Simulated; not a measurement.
# How long does r²SCAN take for C2FOS?

C2FOS (SMILES FC1=C([S-])O1) has 5 atoms, and is taken here with a charge of −1 and with spin multiplicity 1. A run at the r²SCAN-D4/def2-SVPD level (113 basis functions) finished in 1.2 s, on 2 threads of an Intel Xeon at 2.7 GHz. Every run below took under ten seconds.

Neighbour distances: C–S 1.62 Å, C–F 1.43 Å, C–O 1.31 to 1.56 Å, C–C 1.43 Å. Single points, run with an electronic-structure code. Each run used 2 threads of an Intel Xeon at 2.7 GHz.

| Method | Basis | Energy (hartree) | Wall time | Notes |
| --- | --- | --- | --- | --- |
| r²SCAN-D4 | def2-SVPD (113 functions) | −648.97744 | 1.2 s | no search from other starts |
| HF | STO-3G (29 functions) | −639.60426 | 0.12 s |  |

No cost ratio is given, since the runs differ in settings.

The r²SCAN-D4/def2-SVPD run was launched with `dft run input.yaml --threads 2 --pin off --max-ram 4350MiB --events-out events.jsonl --progress --plain --runs-dir runs`.

Each time is the wall time of a single run on a shared host, where other jobs can slow it. The times of the program are those of a development build of December 2026. Unless noted, its times include a search for a lower state from other starts. The results hold for the settings shown, and need not be converged.
